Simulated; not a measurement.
# What r²SCAN and CCSD(T) cost for CH2MgOSi

CH2MgOSi (SMILES [CH2]1[Mg-]2[O][Si+]12) has 6 atoms, and is taken here as neutral and with spin multiplicity 3, which need not be its ground state. A run at the CCSD(T)/def2-TZVPP level (164 basis functions) took 3.1 min, on 2 threads of an Arm Neoverse V1. Every run below took under five minutes.

Neighbour distances include: Mg–Si 2.72 Å, Si–O 1.61 Å, Si–C 1.86 Å, Mg–O 1.99 Å. Single points, run with an electronic-structure code. Settings: unrestricted. Each one ran with 2 threads of an Arm Neoverse V1.

| Method | Basis | Energy (hartree) | Correlation energy (hartree) | Dipole (D) | Wall time | Notes |
| --- | --- | --- | --- | --- | --- | --- |
| PBE0 | def2-TZVPD (173 functions) | −603.77936 | – | 1.59 | 8.7 s | also forces |
| CCSD(T) | def2-TZVPP (164 functions) | −603.21196 | −0.72701 | – | 3.1 min | 8 frozen orbitals |

No cost ratio is given, since the runs differ in settings.

Another geometry was used too. Neighbour distances include: Mg–Si 2.65 Å, Si–O 1.55 Å, Si–C 1.87 Å, Mg–O 2.02 Å. Single point, run with an electronic-structure code. Settings: def2-SVP (74 functions); unrestricted; no search from other starts. r²SCAN-D4 took 2.5 s on 2 threads of an Arm Neoverse V1. Result: energy −603.70903 hartree.

The CCSD(T)/def2-TZVPP run was launched with `dft run input.yaml --threads 2 --pin off --max-ram 4350MiB --events-out events.jsonl --progress --plain --runs-dir runs`.

Each time is the wall time of a single run on a shared host, where other jobs can slow it. The program was a development build of December 2026, and later builds may differ in speed. Unless noted, its times include a search for a lower state from other starts. The results hold for the settings shown, and need not be converged.
